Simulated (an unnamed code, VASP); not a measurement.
# B48N48H at 2 levels of theory: results, times and hardware

The system is a supercell of composition B48N48H with a charge of −1 per cell. A run at the HSE06 level (97 atoms, 1×1×1 shifted k mesh) took 20 min in VASP, with 1 MPI rank on an Intel Xeon 6975P-C (Granite Rapids).

Cell: 97 atoms, edges of 7.623, 8.802 and 8.407 Å, angles of 90°, 5.82 Å³ per atom. Single points with forces and stress, computed with VASP 6.6.1. Settings: plane waves to 520 eV with PAW (B, H, N); a 1×1×1 shifted k mesh; no spin polarisation; symmetry off. Hardware for each run: 1 MPI rank on an Intel Xeon 6975P-C (Granite Rapids).
- PBEsol: 3.8 min; largest force 0.068 eV/Å
- HSE06 (PRECFOCK = Fast): 20 min; largest force 0.591 eV/Å

At the same numerical settings on the same kind of machine, HSE06 took about 5.2 times as long as PBEsol. The time of HSE06 includes a first step with PBE, which took 3.1 min.

The cell is the same as above. Single point with forces, populations and analysis of states, computed with the unnamed code. Settings: plane waves to 420 eV with PAW; a 1×1×1 shifted k mesh; no spin polarisation; symmetry off. Result: gap 5.76 eV, largest force 0.653 eV/Å.

The forces show that the atoms are well away from equilibrium.

Each step of the HSE06 (VASP) run was launched with `mpirun -np 1 vasp_std > vasp.out`.

Times are wall-clock times, each measured once on a host shared with other jobs, which makes it rough. Gaps lie between the cell's highest filled and lowest empty level on the k mesh. The 1×1×1 mesh is coarse, and a denser one would cost more. Results belong to these settings; their convergence is not shown here.
